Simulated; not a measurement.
# Sr8O8 at 2 levels of theory: results, times and hardware

Sr8O8 has 16 atoms, and is taken here as neutral and with spin multiplicity 3, which need not be its ground state. A run at the PBE0-D4/def2-SVP level (296 basis functions) needed 3.7 min, on 4 threads of an Arm Neoverse V1. Every run below took under five minutes.

Neighbour distances: Sr–Sr 3.39 to 4.82 Å, Sr–O 2.29 to 2.45 Å. Single points, computed with an electronic-structure code. Settings: def2-SVP (296 functions); unrestricted; no search from other starts; core potential. Each run used 4 threads of an Arm Neoverse V1.
- PBE-D4 (started from an earlier run): 3.7 min; energy −847.30081 hartree
- PBE0-D4: 3.7 min; energy −847.15885 hartree

No ratio is drawn from the two times, since the runs differ in settings.

The PBE0-D4 run was launched with `dft run in.yaml --threads 4 --pin off --events-out ev --progress --plain --max-ram 6963MiB`.

Times are wall-clock times, each measured once on a host shared with other jobs, which makes it rough. The program was a development build of December 2026, and later builds may differ in speed. Results belong to these settings; their convergence is not shown here.
